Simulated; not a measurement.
# The cost of calculations on Zr3C2

The system is a crystal of composition Zr3C2. A relaxation of cell and atoms at the r²SCAN level (5 atoms, 6×6×6 k mesh) finished in 61 s, on 1 thread of an Arm Neoverse V2. Every run below took under five minutes.

Starting cell: 5 atoms, space group R-3m, edges of 7.605 Å, angles of 24.2°, 12.96 Å³ per atom. Relaxations of cell and atoms, computed with an electronic-structure code. Settings: a 6×6×6 k mesh; no spin polarisation.
- PBE (plane waves to 420 eV with PAW): 17 s on 1 thread of an Intel Xeon 6975P-C (Granite Rapids); relaxed volume 15.71 Å³/atom, no gap
- r²SCAN (plane waves to 500 eV with PAW): 61 s on 1 thread of an Arm Neoverse V2; relaxed volume 15.73 Å³/atom, no gap

No ratio is drawn from the two times, since the runs differ in hardware and settings.

The r²SCAN run was launched with `dft run input.yaml --threads 1 --pin off --max-ram 2560MiB --backend cpu --events-out ev --progress --plain --runs-dir out`.

Times are wall-clock times, each measured once on a shared host, where other jobs can slow it. The program was a development build of December 2026, and later builds may differ in speed. Results belong to these settings; their convergence is not shown here.
